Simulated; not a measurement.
How long does CCSD(T) take for CH5ClInSi?

CH5ClInSi (SMILES C[SiH2][In][Cl]) has 9 atoms, and is taken here as neutral and with spin multiplicity 2. A run at the CCSD(T)/def2-SVP level (101 basis functions) needed 31 s, on 2 threads of an Arm Neoverse V2. Every run below took under a minute.

Neighbour distances include: In–Cl 2.40 Å, In–Si 2.70 Å, Si–C 1.88 Å, Si–H 1.50 Å. Single points, computed with an electronic-structure code. Settings: unrestricted; core potential. Each one ran with 2 threads of an Arm Neoverse V2.

Method   Basis                       Energy (hartree)  Correlation energy (hartree)  Dipole (D)  Wall time  Notes
PBE0     def2-TZVPD (227 functions)  −980.70580        –                             4.56        17 s       also forces
MP2      def2-TZVPP (235 functions)  −979.27508        −0.75287                      –           10 s       15 frozen orbitals
CCSD(T)  def2-SVP (101 functions)    −978.72247        −0.51072                      –           31 s       15 frozen orbitals

No ratio to PBE0/def2-TZVPD is drawn for MP2/def2-TZVPP or CCSD(T)/def2-SVP, since the runs differ in settings.

Another geometry was used too. Neighbour distances include: In–Cl 2.42 Å, In–Si 3.11 Å, Si–C 1.90 Å, Si–H 1.47 to 1.48 Å. Single point, run with an electronic-structure code. Settings: def2-SVP (101 functions); unrestricted; no search from other starts; core potential. r²SCAN-D4 took 4.8 s on 2 threads of an Arm Neoverse V2. Result: energy −980.70058 hartree.

The CCSD(T)/def2-SVP run was launched with:
    dft run input.yaml --threads 2 --pin off --max-ram 4350MiB --events-out events.jsonl --progress --plain --runs-dir runs

Each time is the wall time of a single run on a host shared with other jobs, which makes it rough. The times of the program are those of a development build of December 2026. Unless noted, its times include a search for a lower state from other starts. The results hold for the settings shown, and need not be converged.
